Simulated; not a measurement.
# What r²SCAN and PBE0 cost for CAlBCl

CAlBCl has 4 atoms, and is taken here with a charge of +1 and with spin multiplicity 1. A run at the PBE0/def2-TZVPD level (163 basis functions) needed 12 s, on 1 thread of an Arm Neoverse V2. Every run below took under a minute.

Neighbour distances: B–Cl 1.59 Å, Al–C 1.89 Å, B–C 1.41 Å. Single points, run with an electronic-structure code. Hardware for each run: 1 thread of an Arm Neoverse V2.
- r²SCAN-D4 (def2-SVP, 64 functions; no search from other starts): 1.7 s; energy −764.80840 hartree
- HF (STO-3G, 28 functions): 0.18 s; energy −755.02166 hartree

No cost ratio is given, since the runs differ in settings.

Another geometry was used too. Neighbour distances: B–Cl 1.65 Å, Al–C 1.84 Å, B–C 1.41 Å. Single point, computed with an electronic-structure code. Settings: def2-TZVPD (163 functions). PBE0 took 12 s on 1 thread of an Arm Neoverse V2. Result: energy −764.84920 hartree.

The PBE0/def2-TZVPD run was launched with `dft run input.yaml --threads 1 --pin off --max-ram 2610MiB --events-out events.jsonl --progress --plain --runs-dir runs`.

Times are wall-clock times, each measured once on a shared host, where other jobs can slow it. The program was a development build of December 2026, and later builds may differ in speed. Unless noted, its times include a search for a lower state from other starts. The results hold for the settings shown, and need not be converged.
